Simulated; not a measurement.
# The cost of calculations on C2H5ClFGe

C2H5ClFGe has 10 atoms, and is taken here with a charge of +1 and with spin multiplicity 1. A run at the r²SCAN-D4/def2-SVP level (117 basis functions) took 6.6 s, on 2 threads of an Intel Xeon at 2.5 GHz (Skylake/Cascade Lake). Every run below took under ten seconds.

Neighbour distances include: Ge–Cl 2.28 Å, Ge–C 2.03 Å, C–Cl 1.85 Å, C–C 1.50 Å. No bond of normal length joins C2H4ClGe and HF, which come within 2.46 Å. Single points, computed with an electronic-structure code. Each run used 2 threads of an Intel Xeon at 2.5 GHz (Skylake/Cascade Lake).
- r²SCAN-D4 (def2-SVP, 117 functions; no search from other starts): 6.6 s; energy −2715.30867 hartree
- HF (STO-3G, 47 functions): 1.8 s; energy −2681.85030 hartree

No cost ratio is given, since the runs differ in settings.

The r²SCAN-D4/def2-SVP run was launched with `dft run input.yaml --threads 2 --pin off --max-ram 4350MiB --events-out events.jsonl --progress --plain --runs-dir runs`.

Times are wall-clock times, each measured once on a host shared with other jobs, which makes it rough. The times of the program are those of a development build of December 2026. Unless noted, its times include a search for a lower state from other starts. Results belong to these settings; their convergence is not shown here.
